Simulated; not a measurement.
# Timings for C2H4BCl: PBE, CCSD(T) and more

C2H4BCl has 8 atoms, and is taken here as neutral and with spin multiplicity 1. A run at the CCSD(T)/def2-TZVPP level (191 basis functions) needed 52 s, on 2 threads of an Arm Neoverse V1. Every run below took under a minute.

Neighbour distances include: C–Cl 1.71 Å, C–C 1.34 Å, B–C 1.53 Å, C–H 1.08 to 1.09 Å. Single points, run with an electronic-structure code. Settings: def2-TZVPP (191 functions). Hardware for each run: 2 threads of an Arm Neoverse V1.

| Method | Energy (hartree) | Correlation energy (hartree) | HOMO–LUMO gap (eV) | Wall time | Notes |
| --- | --- | --- | --- | --- | --- |
| PBE-D4 | −563.34323 | – | – | 2.1 s |  |
| r²SCAN-D4 | −563.58074 | – | – | 4.3 s |  |
| B3LYP-D4 | −563.71335 | – | – | 2.6 s |  |
| PBE0-D4 | −563.39498 | – | 5.86 | 2.8 s |  |
| ωB97M-V | −563.60011 | – | – | 8.5 s |  |
| CCSD(T) | −562.94313 | −0.68085 | – | 52 s | 8 frozen orbitals |

At the same numerical settings on the same kind of machine, r²SCAN-D4 took about 2.1 times as long as PBE-D4, ωB97M-V about 4.1 times and CCSD(T) about 25 times.

The CCSD(T) run was launched with `dft run in.yaml --threads 2 --pin off --events-out ev --progress --plain --max-ram 4352MiB`.

Times are wall-clock times, each measured once on a host shared with other jobs, which makes it rough. The times of the program are those of a development build of December 2026. Unless noted, its times include a search for a lower state from other starts. The results hold for the settings shown, and need not be converged.
